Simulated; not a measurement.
# CH4BClO: results and run times by method

CH4BClO has 8 atoms, and is taken here as neutral and with spin multiplicity 1. A run at the CCSD(T)/def2-TZVPP level (191 basis functions) needed 54 s, on 2 threads of an Arm Neoverse V2. Every run below took under a minute.

Neighbour distances include: C–Cl 2.10 Å, B–Cl 2.01 Å, C–O 1.32 Å, B–C 1.55 Å. Single points, run with an electronic-structure code. Each one ran with 2 threads of an Arm Neoverse V2.

| Method | Basis | Energy (hartree) | Correlation energy (hartree) | HOMO–LUMO gap (eV) | Dipole (D) | Wall time | Notes |
| --- | --- | --- | --- | --- | --- | --- | --- |
| BLYP-D4 | def2-TZVPP (191 functions) | −600.79890 | – | 4.56 | – | 1.9 s |  |
| revPBE-D4 | def2-TZVPP (191 functions) | −600.72889 | – | 4.62 | – | 1.9 s |  |
| B97M-V | def2-TZVPP (191 functions) | −600.70216 | – | 5.25 | – | 8.5 s |  |
| r²SCAN-D4 | def2-TZVPP (191 functions) | −600.72842 | – | 5.13 | 3.95 | 4.2 s | also forces |
| HSE06-D4 | def2-TZVPP (191 functions) | −600.50780 | – | 6.20 | – | 2.5 s |  |
| PBE0-D4 | def2-TZVPP (191 functions) | −600.52326 | – | 6.99 | – | 2.2 s |  |
| r²SCAN0-D4 | def2-TZVPP (191 functions) | −600.70633 | – | 7.35 | – | 4.5 s |  |
| B2PLYP | def2-TZVPP (191 functions) | −600.59101 | – | – | – | 4.1 s | 8 frozen orbitals |
| MP2 | def2-QZVPP (361 functions) | −600.06678 | −0.76467 | – | – | 15 s | 8 frozen orbitals |
| RPA@PBE | def2-TZVPP (191 functions) | −600.39940 | −1.16639 | – | – | 3.5 s | 8 frozen orbitals |
| CCSD(T) | def2-TZVPP (191 functions) | −600.05916 | −0.77636 | – | – | 54 s | 8 frozen orbitals |

On like hardware and at like settings, B2PLYP/def2-TZVPP took about 2.1 times as long as BLYP-D4/def2-TZVPP, RPA@PBE/def2-TZVPP about 1.8 times and CCSD(T)/def2-TZVPP about 28 times. No ratio to BLYP-D4/def2-TZVPP is drawn for r²SCAN-D4/def2-TZVPP or MP2/def2-QZVPP, since the runs differ in settings.

The CCSD(T)/def2-TZVPP run was launched with `dft run in.yaml --threads 2 --pin off --events-out ev --progress --plain --max-ram 4352MiB`.

Times are wall-clock times, each measured once on a host shared with other jobs, which makes it rough. The times of the program are those of a development build of December 2026. Unless noted, its times include a search for a lower state from other starts. Results belong to these settings; their convergence is not shown here.
